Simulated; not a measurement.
How long does r²SCAN take for Si2HClF?

Si2HClF (SMILES Cl.F[Si][Si]) has 5 atoms, and is taken here as neutral and with spin multiplicity 2. A run at the r²SCAN-D4/def2-SVP level (73 basis functions) took 2.8 s, on 2 threads of an Intel Xeon Platinum 8259CL (Cascade Lake). Every run below took under ten seconds.

Neighbour distances: Si–Si 2.24 Å, Si–F 1.79 Å, Cl–H 1.29 Å. No bond of normal length joins HCl and Si2F, which come within 1.75 Å. Single points, computed with an electronic-structure code. Settings: unrestricted. Each run used 2 threads of an Intel Xeon Platinum 8259CL (Cascade Lake).

Method     Basis                    Energy (hartree)  Wall time  Notes
r²SCAN-D4  def2-SVP (73 functions)  −1139.01071       2.8 s      no search from other starts
HF         STO-3G (33 functions)    −1124.23825       2.6 s

No cost ratio is given, since the runs differ in settings. ⟨S²⟩ of the unrestricted determinant reaches 1.30, against 0.75 for a pure spin state.

The r²SCAN-D4/def2-SVP run was launched with:
    dft run input.yaml --threads 2 --pin off --max-ram 4350MiB --events-out events.jsonl --progress --plain --runs-dir runs

Times are wall-clock times, each measured once on a shared host, where other jobs can slow it. The program was a development build of December 2026, and later builds may differ in speed. Unless noted, its times include a search for a lower state from other starts. Results belong to these settings; their convergence is not shown here.
